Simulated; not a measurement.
What PBE and CCSD(T) cost for GaNH6O

GaNH6O has 9 atoms, and is taken here as neutral and with spin multiplicity 1. A run at the CCSD(T)/def2-TZVPP level (194 basis functions) took 49 s, on 4 threads of an Arm Neoverse V1.

Neighbour distances include: Ga–O 2.18 Å, Ga–N 1.89 Å, Ga–H 1.56 to 1.57 Å, O–H 0.96 to 0.99 Å. The geometry need not be a minimum. Single points, computed with an electronic-structure code. Hardware for each run: 4 threads of an Arm Neoverse V1.

Method     Basis                       Energy (hartree)  Correlation energy (hartree)  HOMO–LUMO gap (eV)  Wall time  Notes
BLYP-D4    def2-TZVPP (194 functions)  −2058.56166       –                             –                   1.2 s
PBE-D4     def2-TZVPP (194 functions)  −2058.07915       –                             –                   1.2 s
B97M-V     def2-TZVPP (194 functions)  −2058.12243       –                             –                   5.5 s
r²SCAN-D4  def2-TZVPP (194 functions)  −2058.44444       –                             –                   2.8 s
HF         STO-3G (34 functions)       −2031.94724       –                             –                   0.15 s
B3LYP-D4   def2-TZVPP (194 functions)  −2058.58954       –                             –                   1.9 s
PBE0-D4    def2-TZVPP (194 functions)  −2058.12428       –                             7.44                1.9 s
ωB97M-V    def2-TZVPP (194 functions)  −2058.35919       –                             –                   5.5 s
PBE-QIDH   def2-TZVPP (194 functions)  −2057.77063       –                             –                   3.1 s      11 frozen orbitals
MP2        def2-QZVPP (383 functions)  −2057.19232       −1.01401                      –                   12 s       11 frozen orbitals
RPA@PBE    def2-TZVPP (194 functions)  −2057.23099       −1.15469                      –                   3.0 s      11 frozen orbitals
CCSD(T)    def2-TZVPP (194 functions)  −2056.90420       −0.77300                      –                   49 s       11 frozen orbitals

On like hardware and at like settings, PBE-QIDH/def2-TZVPP took about 2.6 times as long as PBE-D4/def2-TZVPP, RPA@PBE/def2-TZVPP about 2.5 times and CCSD(T)/def2-TZVPP about 41 times. No ratio to PBE-D4/def2-TZVPP is drawn for MP2/def2-QZVPP, since the runs differ in settings.

The CCSD(T)/def2-TZVPP run was launched with:
    dft run in.yaml --threads 4 --pin off --events-out ev --progress --plain --max-ram 9574MiB

Times are wall-clock times, each measured once on a host shared with other jobs, which makes it rough. The times of the program are those of a development build of December 2026. Unless noted, its times include a search for a lower state from other starts. The results hold for the settings shown, and need not be converged.
